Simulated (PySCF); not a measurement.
# Timings for GaSi4N6H9OCl2: B3LYP, PBE0 and more

GaSi4N6H9OCl2 has 23 atoms, and is taken here as neutral and with spin multiplicity 1. An NMR calculation at the PBE0/pcSseg-1 level (349 basis functions) finished in 7.3 min in PySCF, on 1 thread of an AMD EPYC. Every run below took under ten minutes.

Neighbour distances include: Ga–Cl 2.08 Å, Ga–Si 2.59 Å, Ga–O 1.89 Å, Ga–N 2.20 Å. NMR calculations, run with PySCF 2.14.0 (with in-house routines). Settings: density fitting. Each one ran with 1 thread of an AMD EPYC.
- B3LYP (6-31G, 186 functions; also field gradients): 3.3 min; mean H shielding 30.86 ppm, HOMO–LUMO gap 6.23 eV
- PBE0 (pcSseg-1, 349 functions; also field gradients): 7.3 min; mean H shielding 28.94 ppm, HOMO–LUMO gap 7.15 eV
- ωB97X-D (6-31G*, 256 functions): 6.3 min; mean H shielding 29.95 ppm, HOMO–LUMO gap 10.61 eV

No ratio to B3LYP/6-31G is drawn for PBE0/pcSseg-1 or ωB97X-D/6-31G*, since the runs differ in settings.

Times are wall-clock times, each measured once on a host shared with other jobs, which makes it rough. The results hold for the settings shown, and need not be converged.
